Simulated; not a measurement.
# What wPBEh and LC-ωPBE cost for CH4FNSi

CH4FNSi has 8 atoms, and is taken here with a charge of +1 and with spin multiplicity 2. A run at the LC-ωPBE/def2-mTZVP level (91 basis functions) finished in 4.5 s, on 2 threads of an AMD EPYC 9R14 (Zen 4). Every run below took under ten seconds.

Neighbour distances include: Si–N 1.74 Å, C–F 1.34 Å, C–N 1.23 Å, Si–H 1.48 to 1.49 Å. Single points, run with an electronic-structure code. Each one ran with 2 threads of an AMD EPYC 9R14 (Zen 4).

| Method | Basis | Energy (hartree) | Wall time | Notes |
| --- | --- | --- | --- | --- |
| wPBEh | 6-31G (48 functions) | −483.79063 | 2.0 s | restricted open-shell |
| LC-ωPBE | def2-mTZVP (91 functions) | −484.05718 | 4.5 s | restricted open-shell; also forces |
| r²SCAN50-D3(BJ)-ATM | def2-SVP (80 functions) | −483.78086 | 3.7 s | unrestricted |

No ratio to wPBEh/6-31G is drawn for LC-ωPBE/def2-mTZVP or r²SCAN50-D3(BJ)-ATM/def2-SVP, since the runs differ in settings.

The LC-ωPBE/def2-mTZVP run was launched with `dft run in.yaml --threads 2 --pin off --events-out ev --progress --plain --max-ram 4352MiB`.

Times are wall-clock times, each measured once on a shared host, where other jobs can slow it. The times of the program are those of a development build of December 2026. Unless noted, its times include a search for a lower state from other starts. Results belong to these settings; their convergence is not shown here.
